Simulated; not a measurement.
# Timings for Sr3Se3: PBE, RPA@PBE and more

Sr3Se3 has 6 atoms, and is taken here with a charge of −1 and with spin multiplicity 2. A run at the RPA@PBE/def2-TZVPD level (270 basis functions) took 46 s, on 4 threads of an Arm Neoverse V1, building on an earlier run.

Neighbour distances: Sr–Sr 3.37 to 4.08 Å, Sr–Se 2.88 to 3.06 Å. Single points, computed with an electronic-structure code. Settings: unrestricted; no search from other starts. Hardware for each run: 4 threads of an Arm Neoverse V1.

| Method | Basis | Energy (hartree) | Correlation energy (hartree) | Wall time | Notes |
| --- | --- | --- | --- | --- | --- |
| LDA | def2-TZVPD (270 functions) | −7286.65915 | – | 9.5 s | core potential; started from an earlier run |
| PBE-D4 | def2-TZVPD (270 functions) | −7296.13341 | – | 23 s | core potential; started from an earlier run; also forces |
| r²SCAN-D4 | def2-TZVPD (270 functions) | −7297.22600 | – | 57 s | core potential; started from an earlier run |
| HF | STO-3G (120 functions) | −16418.21529 | – | 7.0 s |  |
| PBE0-D4 | def2-TZVPD (270 functions) | −7296.34677 | – | 36 s | core potential; started from an earlier run |
| r²SCAN0-D4 | def2-TZVPD (270 functions) | −7297.14674 | – | 66 s | core potential; started from an earlier run |
| r²SCANh-D4 | def2-TZVPD (270 functions) | −7297.19360 | – | 66 s | core potential; started from an earlier run |
| MP2 | def2-TZVPD (270 functions) | −7292.33109 | −1.32405 | 37 s | 27 frozen orbitals; core potential; started from an earlier run |
| RPA@PBE | def2-TZVPD (270 functions) | −7292.88136 | −1.96690 | 46 s | 27 frozen orbitals; core potential; started from an earlier run |

No ratio to PBE-D4/def2-TZVPD is drawn for the higher levels, since the runs differ in settings. The highest filled level lies above zero in at least one run, where the extra charge is then held only by the finite basis.

The RPA@PBE/def2-TZVPD run was launched with `dft run in.yaml --threads 4 --pin off --events-out ev --progress --plain --max-ram 4787MiB`.

Each time is the wall time of a single run on a host shared with other jobs, which makes it rough. The program was a development build of December 2026, and later builds may differ in speed. Results belong to these settings; their convergence is not shown here.
